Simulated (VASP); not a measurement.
# PuPt3 at 2 levels of theory: results, times and hardware

The system is a crystal of composition PuPt3. A run at the PBE0 level (4 atoms, 3×3×3 k mesh) finished in 40 min in VASP, with 1 MPI rank on an Intel Xeon 6975P-C (Granite Rapids).

Cell: 4 atoms, space group Pm-3m, edges of 4.158 Å, angles of 90°, 17.97 Å³ per atom. Single point with populations, computed with VASP 6.6.1. Settings: plane waves to 400 eV with PAW (Pt, Pu); a 3×3×3 k mesh; spin-polarised. PBE0 took 40 min with 1 MPI rank on an Intel Xeon 6975P-C (Granite Rapids). Result: gap 0.85 eV, pressure −5.2 GPa, net moment 2.08 μB.

The time of PBE0 includes a first step with PBE, which took 27 s.

Another cell: 4 atoms, space group Pm-3m, edges of 4.160 Å, angles of 90°, 18.00 Å³ per atom. Single point, run with VASP 6.6.1. Settings: plane waves to 500 eV with PAW (Pt, Pu); an 8×8×8 k mesh; no spin polarisation. PBE took 3.9 min with 1 MPI rank on an Intel Xeon Platinum 8488C (Sapphire Rapids). Result: no gap, pressure −5.0 GPa.

Each step of the PBE0 run was launched with `mpirun -np 1 vasp_std > vasp.out`.

Each time is the wall time of a single run on a shared host, where other jobs can slow it. Gaps are read on the k mesh, which can miss the band edges. Some runs may not have reached the lowest state. Results belong to these settings; their convergence is not shown here.
